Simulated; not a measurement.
# C3H7Be: results and run times by method

C3H7Be (SMILES [BeH][C](C)C) has 11 atoms, and is taken here as neutral and with spin multiplicity 2. A run at the r²SCAN-D4/def2-SVP level (86 basis functions) took 1.8 s, on 2 threads of an Intel Xeon Platinum 8488C (Sapphire Rapids). Every run below took under ten seconds.

Neighbour distances: C–C 1.50 Å, Be–C 1.67 Å, C–H 1.09 to 1.10 Å, Be–H 1.28 Å. Single points, run with an electronic-structure code. Settings: unrestricted. Each run used 2 threads of an Intel Xeon Platinum 8488C (Sapphire Rapids).

| Method | Basis | Energy (hartree) | Wall time | Notes |
| --- | --- | --- | --- | --- |
| r²SCAN-D4 | def2-SVP (86 functions) | −133.01885 | 1.8 s | no search from other starts |
| HF | STO-3G (27 functions) | −130.68541 | 0.12 s |  |

No ratio is drawn from the two times, since the runs differ in settings.

The r²SCAN-D4/def2-SVP run was launched with `dft run input.yaml --threads 2 --pin off --max-ram 4350MiB --events-out events.jsonl --progress --plain --runs-dir runs`.

Times are wall-clock times, each measured once on a shared host, where other jobs can slow it. The times of the program are those of a development build of December 2026. Unless noted, its times include a search for a lower state from other starts. The results hold for the settings shown, and need not be converged.
